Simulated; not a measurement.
Li2YIn at 2 levels of theory: results, times and hardware

The system is a crystal of composition Li2YIn. A relaxation of cell and atoms at the r²SCAN level (4 atoms, 12×12×12 k mesh) finished in 52 s, on 1 thread of an Arm Neoverse V2. Every run below took under a minute.

Starting cell: 4 atoms, space group Fm-3m, edges of 4.830 Å, angles of 60°, 19.92 Å³ per atom. Relaxations of cell and atoms, run with an electronic-structure code. Settings: a 12×12×12 k mesh; no spin polarisation. Each one ran with 1 thread of an Arm Neoverse V2.

Method  Basis        Relaxed volume (Å³/atom)  Gap (eV)  Wall time
PBE     PAW, 420 eV  20.19                     none      22 s
r²SCAN  PAW, 500 eV  20.01                     none      52 s

No ratio is drawn from the two times, since the runs differ in settings.

The r²SCAN run was launched with:
    dft run input.yaml --threads 1 --pin off --max-ram 2560MiB --backend cpu --events-out ev --progress --plain --runs-dir out

Times are wall-clock times, each measured once on a shared host, where other jobs can slow it. The times of the program are those of a development build of December 2026. The results hold for the settings shown, and need not be converged.
